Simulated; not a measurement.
# How long does MP2 take for CAlFSi?

CAlFSi (SMILES [F][Al][C]#[Si+]) has 4 atoms, and is taken here with a charge of +1 and with spin multiplicity 2. A run at the MP2/def2-TZVPP level (146 basis functions) took 70 s, on 1 thread of an Intel Xeon at 2.5 GHz (Skylake/Cascade Lake). Every run below took under five minutes.

Neighbour distances: Al–F 1.63 Å, Si–C 1.74 Å, Al–C 1.83 Å. Single points, computed with an electronic-structure code. Settings: unrestricted. Each run used 1 thread of an Intel Xeon at 2.5 GHz (Skylake/Cascade Lake).

| Method | Basis | Energy (hartree) | Correlation energy (hartree) | Wall time | Notes |
| --- | --- | --- | --- | --- | --- |
| PBE0 | def2-TZVPD (163 functions) | −669.21744 | – | 55 s | also forces |
| MP2 | def2-TZVPP (146 functions) | −668.43854 | −0.50413 | 70 s | 12 frozen orbitals |
| CCSD(T) | def2-SVP (64 functions) | −668.00918 | −0.43341 | 20 s | 12 frozen orbitals |

No ratio to PBE0/def2-TZVPD is drawn for MP2/def2-TZVPP or CCSD(T)/def2-SVP, since the runs differ in settings.

Another geometry was used too. Neighbour distances: Al–F 1.63 Å, Si–C 1.76 Å, Al–C 1.90 Å. Single point, run with an electronic-structure code. Settings: def2-SVP (64 functions); unrestricted; no search from other starts. r²SCAN-D4 took 6.3 s on 1 thread of an Intel Xeon at 2.5 GHz (Skylake/Cascade Lake). Result: energy −669.11411 hartree.

The MP2/def2-TZVPP run was launched with `dft run input.yaml --threads 1 --pin off --max-ram 2610MiB --events-out events.jsonl --progress --plain --runs-dir runs`.

Each time is the wall time of a single run on a shared host, where other jobs can slow it. The program was a development build of December 2026, and later builds may differ in speed. Unless noted, its times include a search for a lower state from other starts. Results belong to these settings; their convergence is not shown here.
